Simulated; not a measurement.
# What LDA and CCSD(T) cost for BSiH4OBr

BSiH4OBr (SMILES BO[SiH2]Br) has 8 atoms, and is taken here as neutral and with spin multiplicity 1. A run at the CCSD(T)/def2-TZVPP level (208 basis functions) took 78 s, on 4 threads of an Arm Neoverse V2. Every run below took under five minutes.

Neighbour distances include: Si–Br 2.21 Å, Si–O 1.65 Å, B–O 1.35 Å, Si–H 1.47 to 1.48 Å. Single points, computed with an electronic-structure code. Each one ran with 4 threads of an Arm Neoverse V2.

| Method | Basis | Energy (hartree) | Correlation energy (hartree) | HOMO–LUMO gap (eV) | Dipole (D) | Wall time | Notes |
| --- | --- | --- | --- | --- | --- | --- | --- |
| LDA | def2-TZVPP (208 functions) | −2960.72038 | – | 5.04 | – | 0.90 s |  |
| BLYP-D4 | def2-TZVPP (208 functions) | −2966.29956 | – | 5.31 | – | 1.8 s |  |
| B97M-V | def2-TZVPP (208 functions) | −2965.74584 | – | 6.00 | – | 7.5 s |  |
| r²SCAN-D4 | def2-TZVPP (208 functions) | −2966.19921 | – | 6.01 | 1.11 | 4.1 s | also forces |
| CAM-B3LYP-D4 | def2-TZVPP (208 functions) | −2966.39443 | – | 10.05 | – | 2.7 s |  |
| HSE06-D4 | def2-TZVPP (208 functions) | −2965.75064 | – | 6.86 | – | 2.5 s |  |
| PBE0-D4 | def2-TZVPP (208 functions) | −2965.75857 | – | 7.65 | – | 2.3 s |  |
| B2PLYP | def2-TZVPP (208 functions) | −2965.71890 | – | – | – | 3.9 s | 16 frozen orbitals |
| MP2 | def2-QZVPP (393 functions) | −2964.56003 | −1.08240 | – | – | 15 s | 16 frozen orbitals |
| RPA@PBE | def2-TZVPP (208 functions) | −2964.54391 | −1.18475 | – | – | 3.5 s | 16 frozen orbitals |
| CCSD(T) | def2-TZVPP (208 functions) | −2964.20167 | −0.78807 | – | – | 78 s | 16 frozen orbitals |

On like hardware and at like settings, B2PLYP/def2-TZVPP took about 2.2 times as long as BLYP-D4/def2-TZVPP, RPA@PBE/def2-TZVPP about 2.0 times and CCSD(T)/def2-TZVPP about 44 times. No ratio to BLYP-D4/def2-TZVPP is drawn for r²SCAN-D4/def2-TZVPP or MP2/def2-QZVPP, since the runs differ in settings.

The CCSD(T)/def2-TZVPP run was launched with `dft run in.yaml --threads 4 --pin off --events-out ev --progress --plain --max-ram 10444MiB`.

Each time is the wall time of a single run on a shared host, where other jobs can slow it. The times of the program are those of a development build of December 2026. Unless noted, its times include a search for a lower state from other starts. Results belong to these settings; their convergence is not shown here.
